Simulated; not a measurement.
# Cu5Se5 at 2 levels of theory: results, times and hardware

Cu5Se5 has 10 atoms, and is taken here with a charge of −1 and with spin multiplicity 3, which need not be its ground state. A run at the r²SCAN-D4/def2-SVP level (315 basis functions) finished in 81 s, on 6 threads of an Arm Neoverse V1, building on an earlier run. Every run below took under five minutes.

Neighbour distances: Se–Se 2.49 to 2.58 Å, Cu–Se 2.28 to 2.37 Å, Cu–Cu 2.40 to 3.28 Å. Single points, computed with an electronic-structure code. Settings: def2-SVP (315 functions); unrestricted; no search from other starts. Each run used 6 threads of an Arm Neoverse V1.

| Method | Energy (hartree) | Wall time | Notes |
| --- | --- | --- | --- |
| PBE-D4 | −20205.30239 | 33 s |  |
| r²SCAN-D4 | −20208.24147 | 81 s | started from an earlier run |

No ratio is drawn from the two times, since the runs differ in settings. The highest filled level lies above zero in at least one run, where the extra charge is then held only by the finite basis.

The r²SCAN-D4 run was launched with `dft run in.yaml --threads 6 --pin off --events-out ev --progress --plain --max-ram 7833MiB`.

Times are wall-clock times, each measured once on a shared host, where other jobs can slow it. The program was a development build of December 2026, and later builds may differ in speed. Results belong to these settings; their convergence is not shown here.
